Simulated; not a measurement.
AgCu3O2: results and run times by method

The system is a periodic cell of composition AgCu3O2. A run at the HSE06 level (48 atoms, 1×1×1 shifted k mesh) needed 31 s, on one NVIDIA GB300 GPU and 8 threads of an Arm Neoverse V2. Every run below took under a minute.

Cell: 48 atoms, space group P1, edges of 8.687 Å, angles of 90°, 13.66 Å³ per atom. Single point with forces, populations and analysis of states, computed with an electronic-structure code. Settings: plane waves to 420 eV with PAW; a 1×1×1 shifted k mesh; no spin polarisation; symmetry off. HSE06 took 31 s on one NVIDIA GB300 GPU and 8 threads of an Arm Neoverse V2. Result: gap 2.25 eV, largest force 0.092 eV/Å.

At one k point in this cell, the results of HSE06 may be off.

Starting cell: 48 atoms, space group P1, edges of 8.687 Å, angles of 90°, 13.66 Å³ per atom. Its atoms' positions may differ from those above. Relaxation of the atoms and part of the cell, run with an electronic-structure code. Further output: populations. Settings: plane waves to 420 eV with PAW; a 1×1×1 shifted k mesh; no spin polarisation; symmetry off. PBEsol took 12 s on one NVIDIA GB300 GPU and 8 threads of an Arm Neoverse V2. Result: relaxed volume 13.66 Å³/atom, gap 0.85 eV.

The HSE06 run was launched with:
    dft run in.yaml --threads 8 --pin off --max-ram 118750MiB --runs-dir r --events-out ev --progress --plain --backend cuda --devices 0,

Times are wall-clock times, each measured once on a host shared with other jobs, which makes it rough. Other jobs may have used the GPU too. The program was a development build of December 2026, and later builds may differ in speed. Gaps are read on the k mesh, which can miss the band edges. The 1×1×1 mesh is coarse, and a denser one would cost more. The results hold for the settings shown, and need not be converged.
